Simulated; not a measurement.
What PBE and CCSD(T) cost for CH6ClMgN

CH6ClMgN has 10 atoms, and is taken here as neutral and with spin multiplicity 1. A run at the CCSD(T)/def2-TZVPP level (220 basis functions) took 51 s, on 4 threads of a virtual AMD Turin. Every run below took under a minute.

Neighbour distances include: Mg–Cl 2.19 Å, Mg–N 1.88 Å, C–N 1.45 Å, N–H 1.01 Å. No bond of normal length joins CH4ClMgN and H2, which come within 2.20 Å. The geometry need not be a minimum. Single points, run with an electronic-structure code. Each one ran with 4 threads of a virtual AMD Turin.

Method     Basis                       Energy (hartree)  Correlation energy (hartree)  HOMO–LUMO gap (eV)  Wall time  Notes
BLYP-D4    def2-TZVPP (220 functions)  −756.82424        –                             –                   1.3 s
PBE-D4     def2-TZVPP (220 functions)  −756.41594        –                             –                   1.3 s
B97M-V     def2-TZVPP (220 functions)  −756.68268        –                             –                   4.1 s
r²SCAN-D4  def2-TZVPP (220 functions)  −756.74368        –                             –                   1.9 s
HF         STO-3G (34 functions)       −746.41471        –                             –                   0.20 s
B3LYP-D4   def2-TZVPP (220 functions)  −756.91300        –                             –                   1.5 s
PBE0-D4    def2-TZVPP (220 functions)  −756.48457        –                             5.26                1.7 s
ωB97M-V    def2-TZVPP (220 functions)  −756.76541        –                             –                   3.7 s
B2PLYP     def2-TZVPP (220 functions)  −756.57747        –                             –                   3.4 s      8 frozen orbitals
MP2        def2-QZVPP (427 functions)  −755.95649        −0.90236                      –                   8.0 s      8 frozen orbitals
RPA@PBE    def2-TZVPP (220 functions)  −756.31515        −1.32797                      –                   3.0 s      8 frozen orbitals
CCSD(T)    def2-TZVPP (220 functions)  −755.91413        −0.88765                      –                   51 s       8 frozen orbitals

On like hardware and at like settings, B2PLYP/def2-TZVPP took about 2.7 times as long as PBE-D4/def2-TZVPP, RPA@PBE/def2-TZVPP about 2.4 times and CCSD(T)/def2-TZVPP about 41 times. No ratio to PBE-D4/def2-TZVPP is drawn for MP2/def2-QZVPP, since the runs differ in settings.

The CCSD(T)/def2-TZVPP run was launched with:
    dft run in.yaml --threads 4 --pin off --events-out ev --progress --plain --max-ram 9574MiB

Each time is the wall time of a single run on a host shared with other jobs, which makes it rough. The program was a development build of December 2026, and later builds may differ in speed. Unless noted, its times include a search for a lower state from other starts. Results belong to these settings; their convergence is not shown here.
